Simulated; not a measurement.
# CH6BClOSi at 2 levels of theory: results, times and hardware

CH6BClOSi (SMILES CB(Cl)O[SiH3]) has 11 atoms, and is taken here as neutral and with spin multiplicity 3, which need not be its ground state. A run at the B3LYP/6-31G* level (95 basis functions) finished in 49 s, on 1 thread of an Arm Neoverse V2. Every run below took under a minute.

Neighbour distances include: B–Cl 1.79 Å, Si–O 1.66 Å, B–O 1.34 Å, B–C 1.56 Å. Single points, run with an electronic-structure code. Settings: unrestricted. Each run used 1 thread of an Arm Neoverse V2.
- HF (3-21G, 65 functions): 9.6 s; energy −884.69947 hartree
- B3LYP (6-31G*, 95 functions): 49 s; energy −891.37348 hartree

No ratio is drawn from the two times, since the runs differ in settings.

The B3LYP/6-31G* run was launched with `dft run molecule.yaml --threads 1 --pin off --max-ram 2610MiB --events-out events.jsonl --progress --plain --runs-dir runs`.

Each time is the wall time of a single run on a host shared with other jobs, which makes it rough. The times of the program are those of a development build of December 2026. Unless noted, its times include a search for a lower state from other starts. Results belong to these settings; their convergence is not shown here.
